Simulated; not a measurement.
# What PBE and G₀W₀@PBE cost for CaBr2

The system is a crystal of composition CaBr2. A run at the G₀W₀@PBE level (3 atoms, 4×4×4 k mesh) finished in 21 min, on 2 threads of an Intel Xeon Platinum 8259CL (Cascade Lake).

Cell: 3 atoms, space group R3m, edges of 7.085 Å, angles of 33.2°, 31.61 Å³ per atom. Single points, run with an electronic-structure code. Settings: no spin polarisation.

| Method | Basis | k mesh | Gap (eV) | Pressure (GPa) | Largest force (eV/Å) | Wall time | Hardware | Notes |
| --- | --- | --- | --- | --- | --- | --- | --- | --- |
| PBE | PAW, 420 eV | 6×6×6 | 3.72 | 1.3 | 0.003 | 3.0 s | 4 threads, Arm Neoverse N1 | also forces, stress and fields on a grid |
| r²SCAN | PAW, 500 eV | 6×6×6 | 4.16 | 0.7 | 0.016 | 3.8 s | 4 threads, Arm Neoverse V1 | also forces and stress |
| HSE06 | PAW, 420 eV | 4×4×4 | 4.94 | 1.0 | 0.074 | 20 s | 4 threads, Arm Neoverse V1 | also forces, stress and fields on a grid |
| PBE0 | PAW, 420 eV | 6×6×6 | 5.66 | 0.9 | 0.070 | 12 min | 2 threads, Intel Xeon at 2.5 GHz (Skylake/Cascade Lake) | also forces, stress, bands on a path and fields on a grid |
| G₀W₀@HSE06 | PAW, 420 eV | 4×4×4 | 6.60 | – | – | 9.5 min | 2 threads, Intel Xeon Platinum 8259CL (Cascade Lake) | 356 empty bands; screening to 140 eV; contour deformation |
| G₀W₀@LDA | PAW, 420 eV | 4×4×4 | 5.92 | – | – | 5.0 min | 2 threads, Intel Xeon Platinum 8259CL (Cascade Lake) | 356 empty bands; screening to 140 eV; contour deformation |
| G₀W₀@PBE | PAW, 420 eV | 4×4×4 | 6.18 | – | – | 21 min | 2 threads, Intel Xeon Platinum 8259CL (Cascade Lake) | 655 empty bands; screening to 210 eV; contour deformation |

No ratio to PBE is drawn for the higher levels, since the runs differ in hardware and settings. The gap is 1.94 eV wider with PBE0 than with PBE. The 6.60 eV of G₀W₀@HSE06 is a quasiparticle gap; its starting point has 4.94 eV.

Starting cell: 3 atoms, space group R3m, edges of 7.080 Å, angles of 33.2°, 31.50 Å³ per atom. Relaxations of cell and atoms, run with an electronic-structure code. Settings: a 6×6×6 k mesh; no spin polarisation. Each one ran with 2 threads of an Intel Xeon at 2.5 GHz (Skylake/Cascade Lake).

| Method | Basis | Relaxed volume (Å³/atom) | Gap (eV) | Wall time | Notes |
| --- | --- | --- | --- | --- | --- |
| PBE-D4 | PAW, 420 eV | 31.69 | 3.73 | 24 s | also fields on a grid |
| r²SCAN+rVV10 | PAW, 500 eV | 31.61 | 4.11 | 2.4 min |  |

No cost ratio is given, since the runs differ in settings.

The G₀W₀@PBE run was launched with `dft run input.yaml --threads 2 --pin off --max-ram 3686MiB --backend cpu --events-out ev --progress --plain --runs-dir out`.

Times are wall-clock times, each measured once on a host shared with other jobs, which makes it rough. The times of the program are those of a development build of December 2026. Gaps are read on the k mesh, which can miss the band edges. Results belong to these settings; their convergence is not shown here.
